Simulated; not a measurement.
# What HF and r²SCAN cost for CH4MgNO

CH4MgNO has 8 atoms, and is taken here with a charge of −1 and with spin multiplicity 1. A run at the r²SCAN-D4/def2-SVPD level (116 basis functions) needed 1.8 s, on 2 threads of an Arm Neoverse V1.

Neighbour distances include: Mg–O 2.04 Å, Mg–C 2.27 Å, C–O 1.22 Å, C–N 1.16 Å. No bond of normal length joins CH2MgNO, H and H, which come within 0.80 Å. Single points, computed with an electronic-structure code. Hardware for each run: 2 threads of an Arm Neoverse V1.
- r²SCAN-D4 (def2-SVPD, 116 functions; no search from other starts): 1.8 s; energy −370.27292 hartree
- HF (STO-3G, 28 functions): 0.12 s; energy −364.21077 hartree

No ratio is drawn from the two times, since the runs differ in settings.

The r²SCAN-D4/def2-SVPD run was launched with `dft run input.yaml --threads 2 --pin off --max-ram 4350MiB --events-out events.jsonl --progress --plain --runs-dir runs`.

Each time is the wall time of a single run on a shared host, where other jobs can slow it. The times of the program are those of a development build of December 2026. Unless noted, its times include a search for a lower state from other starts. The results hold for the settings shown, and need not be converged.
